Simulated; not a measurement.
# The cost of calculations on C4H2BrF2N

C4H2BrF2N (SMILES Fc1c[nH]c(F)c1Br) has 10 atoms, and is taken here as neutral and with spin multiplicity 1. A run at the CCSD(T)/def2-SVP level (140 basis functions) took 64 s, on 4 threads of an Arm Neoverse N1.

Neighbour distances include: C–Br 1.87 Å, C–F 1.32 to 1.33 Å, C–N 1.36 to 1.39 Å, C–C 1.38 to 1.43 Å. Single points, computed with an electronic-structure code. Each one ran with 4 threads of an Arm Neoverse N1.
- MP2 (def2-TZVPP, 293 functions; 16 frozen orbitals): 14 s; energy −2980.08157 hartree, correlation energy −1.59022 hartree
- CCSD(T) (def2-SVP, 140 functions; 16 frozen orbitals): 64 s; energy −2979.02761 hartree, correlation energy −1.33317 hartree

No cost ratio is given, since the runs differ in settings.

Another geometry was used too. Neighbour distances include: C–Br 1.88 Å, C–F 1.33 Å, C–N 1.35 to 1.37 Å, C–C 1.37 to 1.42 Å. Single point, computed with an electronic-structure code. Settings: def2-SVP (140 functions); no search from other starts. r²SCAN-D4 took 3.3 s on 4 threads of an Arm Neoverse N1. Result: energy −2981.35991 hartree.

The CCSD(T)/def2-SVP run was launched with `dft run input.yaml --threads 4 --pin off --max-ram 7830MiB --events-out events.jsonl --progress --plain --runs-dir runs`.

Times are wall-clock times, each measured once on a shared host, where other jobs can slow it. The program was a development build of December 2026, and later builds may differ in speed. Unless noted, its times include a search for a lower state from other starts. The results hold for the settings shown, and need not be converged.
